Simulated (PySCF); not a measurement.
The cost of calculations on Si3H7

Si3H7 (SMILES [SiH2+][SiH2][SiH3]) has 10 atoms, and is taken here with a charge of +1 and with spin multiplicity 1. A run at the PBE0-D3(BJ)/def2-TZVP level (153 basis functions) needed 3.9 s in PySCF, on 1 thread of an Arm Neoverse V1.

Neighbour distances: Si–Si 2.30 to 2.41 Å, Si–H 1.49 Å. Single points, run with PySCF 2.14.0 (with in-house routines). Settings: def2-TZVP (153 functions); density fitting. Each run used 1 thread of an Arm Neoverse V1.

Method            Energy (hartree)  HOMO–LUMO gap (eV)  Wall time
BP86-D3(BJ)       −872.48394        2.54                8.0 s
OPBE              −872.26557        2.66                8.8 s
CAM-B3LYP-D3(BJ)  −872.39485        6.41                4.0 s
PBE0-D3(BJ)       −872.01519        4.23                3.9 s

At the same numerical settings on the same kind of machine, PBE0-D3(BJ) took about 0.49 times as long as BP86-D3(BJ). A ratio under one can come from fewer iterations or a quieter host.

Times are wall-clock times, each measured once on a shared host, where other jobs can slow it. Results belong to these settings; their convergence is not shown here.
